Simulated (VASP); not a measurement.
# Zr4InAs3 at 2 levels of theory: results, times and hardware

The system is a crystal of composition Zr4InAs3. A run at the r²SCAN level (8 atoms, 8×8×8 k mesh) took 41 min in VASP, with 1 MPI rank on an Intel Xeon.

Cell: 8 atoms, space group I4/mmm, edges of 6.800 Å, angles of 131.8°, 131.8° and 70.6°, 21.42 Å³ per atom. Single points with forces and stress, computed with VASP 6.6.1. Settings: an 8×8×8 k mesh; no spin polarisation.
- PBE (plane waves to 500 eV with PAW (As, In_d, Zr_sv)): 8.2 min with 1 MPI rank on an AMD EPYC (Zen 5); no gap, pressure 0.2 GPa, largest force 0.017 eV/Å
- r²SCAN (plane waves to 550 eV with PAW (As, In_d, Zr_sv)): 41 min with 1 MPI rank on an Intel Xeon; no gap, pressure −0.5 GPa, largest force 0.122 eV/Å

No cost ratio is given, since the runs differ in hardware and settings. The time of r²SCAN includes a first step with PBE, which took 13 min.

Each step of the r²SCAN run was launched with `mpirun -np 1 vasp_std > vasp.out`.

Each time is the wall time of a single run on a host shared with other jobs, which makes it rough. Results belong to these settings; their convergence is not shown here.
